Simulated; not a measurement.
# How long does CCSD(T) take for C3H6AlBr?

C3H6AlBr has 11 atoms, and is taken here as neutral and with spin multiplicity 1. A run at the CCSD(T)/def2-TZVPP level (267 basis functions) finished in 5.0 min, on 4 threads of an Arm Neoverse V1. Every run below took under ten minutes.

Neighbour distances include: Al–Br 2.26 Å, Al–C 1.93 Å, C–C 1.34 to 1.50 Å, Al–H 1.58 Å. Single points, computed with an electronic-structure code. Each one ran with 4 threads of an Arm Neoverse V1.

| Method | Basis | Energy (hartree) | Correlation energy (hartree) | HOMO–LUMO gap (eV) | Dipole (D) | Wall time | Notes |
| --- | --- | --- | --- | --- | --- | --- | --- |
| PBE-D4 | def2-TZVPP (267 functions) | −2933.92650 | – | 4.33 | 1.82 | 3.3 s | also forces |
| r²SCAN-D4 | def2-TZVPP (267 functions) | −2934.49690 | – | 4.84 | 1.87 | 7.0 s | also forces |
| B3LYP-D4 | def2-TZVPP (267 functions) | −2934.68438 | – | 5.92 | 1.86 | 7.0 s | also forces |
| PBE0-D4 | def2-TZVPP (267 functions) | −2934.05769 | – | 6.34 | – | 4.3 s |  |
| ωB97X-V | def2-TZVPP (267 functions) | −2934.30136 | – | 10.60 | – | 10 s |  |
| B2PLYP | def2-TZVPP (267 functions) | −2934.00049 | – | – | – | 8.0 s | 17 frozen orbitals |
| MP2 | def2-QZVPP (510 functions) | −2932.80041 | −1.20152 | – | – | 34 s | 17 frozen orbitals |
| CCSD(T) | def2-TZVPP (267 functions) | −2932.46173 | −0.92432 | – | – | 5.0 min | 17 frozen orbitals |

With matching settings and hardware, r²SCAN-D4/def2-TZVPP took about 2.2 times as long as PBE-D4/def2-TZVPP, and B3LYP-D4/def2-TZVPP about 2.2 times. No ratio to PBE-D4/def2-TZVPP is drawn for the other higher levels, since the runs differ in settings.

Another geometry was used too. Neighbour distances include: Al–Br 2.25 Å, Al–C 1.98 Å, C–C 1.33 to 1.50 Å, Al–H 1.53 Å. Single point, run with an electronic-structure code. Settings: def2-QZVPP (510 functions). RPA@PBE (17 frozen orbitals) took 33 s on 4 threads of an Arm Neoverse V2. Result: energy −2933.36059 hartree, correlation energy −1.83081 hartree.

The CCSD(T)/def2-TZVPP run was launched with `dft run in.yaml --threads 4 --pin off --events-out ev --progress --plain --max-ram 10444MiB`.

Times are wall-clock times, each measured once on a host shared with other jobs, which makes it rough. The times of the program are those of a development build of December 2026. Unless noted, its times include a search for a lower state from other starts. Results belong to these settings; their convergence is not shown here.
